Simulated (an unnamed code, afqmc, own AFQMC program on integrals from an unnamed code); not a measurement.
# HfH2SeOF: results and run times by method

HfH2SeOF has 6 atoms, and is taken here as neutral and with spin multiplicity 2. A run at the AFQMC/CISD/def2-TZVP level (162 basis functions) finished in afqmc, on one NVIDIA H100 GPU and 4 threads of an AMD EPYC 7R13 (Zen 3), building on an earlier run.

Neighbour distances include: Hf–Se 2.59 Å, Hf–F 1.91 Å, Hf–O 1.91 Å, Se–H 1.47 Å. Single points, run with the unnamed code. Settings: unrestricted; core potential.

| Method | Basis | Energy (hartree) | Correlation energy (hartree) | Wall time | Hardware | Notes |
| --- | --- | --- | --- | --- | --- | --- |
| PBE | def2-TZVP (162 functions) | −2625.57857 | – | 3.6 s | 2 threads, AMD EPYC 7R13 (Zen 3) |  |
| r²SCAN | def2-TZVP (162 functions) | −2626.03033 | – | 8.0 s | 2 threads, AMD EPYC 7R13 (Zen 3) |  |
| B3LYP | def2-TZVP (162 functions) | −2626.14683 | – | 5.5 s | 2 threads, AMD EPYC 7R13 (Zen 3) |  |
| PBE0 | def2-TZVP (162 functions) | −2625.61755 | – | 6.5 s | 2 threads, AMD EPYC 7R13 (Zen 3) |  |
| ωB97M-V | def2-TZVP (162 functions) | −2625.82777 | – | 21 s | 2 threads, AMD EPYC 7R13 (Zen 3) |  |
| B2PLYP | def2-TZVP (162 functions) | −2625.40625 | – | 9.0 s | 2 threads, AMD EPYC 7R13 (Zen 3) | 20 frozen orbitals |
| CCSD(T) | def2-TZVPP (194 functions) | −2623.85376 | −0.79173 | 9.0 s | 1 × NVIDIA H100 + 2 threads, AMD EPYC 7R13 (Zen 3) | 20 frozen orbitals |
| CCSD(T) | def2-QZVPP (344 functions) | −2623.97107 | −0.85274 | 23 s | 1 × NVIDIA H100 + 2 threads, AMD EPYC 7R13 (Zen 3) | 20 frozen orbitals |

No ratio to PBE/def2-TZVP is drawn for the higher levels, because of different hardware or settings or searches for a lower state.

The geometry is the same as above. Single point, computed with afqmc (an in-house AFQMC program). Settings: def2-TZVP (162 functions); unrestricted; 25 correlated electrons; integrals made beforehand. AFQMC/CISD (phaseless, with the CISD trial state; statistical error 0.58 millihartree) result: energy −2623.83550 hartree.

The AFQMC/CISD/def2-TZVP run was launched with `afqmc ham --method phaseless --trial cisd --walkers 400 --populations 10 --least-time 60 --time-step 0.005 --steps-per-block 50 --equilibration-blocks 40 --max-blocks 4000 --target-error 0.0003 --factor-cut 1e-05 --start spin_pure --seed 8061 --release-times 0.24,0.48,0.8,1.2 --release-step 0.04 --release-every 5 --taylor-order 6`.

Times are wall-clock times, each measured once on a shared host, where other jobs can slow it. Other jobs may have used the GPU too. The times of the unnamed code are those of a development build of December 2026. Unless noted, its times include a search for a lower state from other starts. Results belong to these settings; their convergence is not shown here.
